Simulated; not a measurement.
# The cost of calculations on Ba8Ti7GeO24

The system is a supercell of composition Ba8Ti7GeO24. A run at the HSE06 level (40 atoms, 1×1×1 shifted k mesh) finished in 28 s, on one NVIDIA H100 GPU and 2 threads of an AMD EPYC 7R13 (Zen 3). Every run below took under a minute.

Cell: 40 atoms, edges of 7.940 Å, angles of 90°, 12.52 Å³ per atom. Single point with forces, populations and analysis of states, run with an electronic-structure code. Settings: plane waves to 420 eV with PAW; a 1×1×1 shifted k mesh; no spin polarisation; symmetry off. HSE06 took 28 s on one NVIDIA H100 GPU and 2 threads of an AMD EPYC 7R13 (Zen 3). Result: gap 4.47 eV, largest force 0.164 eV/Å.

Starting cell: 40 atoms, edges of 7.940 Å, angles of 90°, 12.52 Å³ per atom. Its atoms' positions may differ from those above. Relaxation of the atoms, computed with an electronic-structure code. Further output: populations. Settings: plane waves to 420 eV with PAW; a 1×1×1 shifted k mesh; no spin polarisation; symmetry off. PBEsol took 40 s on one NVIDIA H100 GPU and 2 threads of an AMD EPYC 7R13 (Zen 3). Result: gap 2.88 eV.

The HSE06 run was launched with `dft run in.yaml --threads 2 --pin off --max-ram 30400MiB --runs-dir r --events-out ev --progress --plain --backend cuda --devices 0, --max-vram 18GiB`.

Times are wall-clock times, each measured once on a shared host, where other jobs can slow it. Other jobs may have used the GPU too. The times of the program are those of a development build of December 2026. Gaps lie between the cell's highest filled and lowest empty level on the k mesh. The 1×1×1 mesh is coarse, and a denser one would cost more. Results belong to these settings; their convergence is not shown here.
